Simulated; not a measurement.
# How long does CCSD(T) take for SnSiF2?

SnSiF2 (SMILES F[Si](F)=[Sn]) has 4 atoms, and is taken here as neutral and with spin multiplicity 3, which need not be its ground state. A run at the CCSD(T)/def2-TZVPP level (154 basis functions) finished in 56 s, on 1 thread of an AMD EPYC 9R45 (Zen 5). Every run below took under a minute.

Neighbour distances: Sn–Si 2.59 Å, Si–F 1.62 Å. Single points, run with an electronic-structure code. Settings: unrestricted; core potential. Each run used 1 thread of an AMD EPYC 9R45 (Zen 5).

| Method | Basis | Energy (hartree) | Correlation energy (hartree) | Dipole (D) | Wall time | Notes |
| --- | --- | --- | --- | --- | --- | --- |
| PBE0 | def2-TZVPD (179 functions) | −703.36620 | – | 1.77 | 6.0 s | also forces |
| CCSD(T) | def2-TZVPP (154 functions) | −702.27851 | −0.91149 | – | 56 s | 11 frozen orbitals |

No cost ratio is given, since the runs differ in settings.

Another geometry was used too. Neighbour distances: Sn–Si 2.44 Å, Si–F 1.61 Å. Single point, run with an electronic-structure code. Settings: def2-SVP (72 functions); unrestricted; no search from other starts; core potential. r²SCAN-D4 took 1.6 s on 1 thread of an AMD EPYC 9R45 (Zen 5). Result: energy −703.26648 hartree.

The CCSD(T)/def2-TZVPP run was launched with `dft run input.yaml --threads 1 --pin off --max-ram 2610MiB --events-out events.jsonl --progress --plain --runs-dir runs`.

Each time is the wall time of a single run on a shared host, where other jobs can slow it. The times of the program are those of a development build of December 2026. Unless noted, its times include a search for a lower state from other starts. Results belong to these settings; their convergence is not shown here.
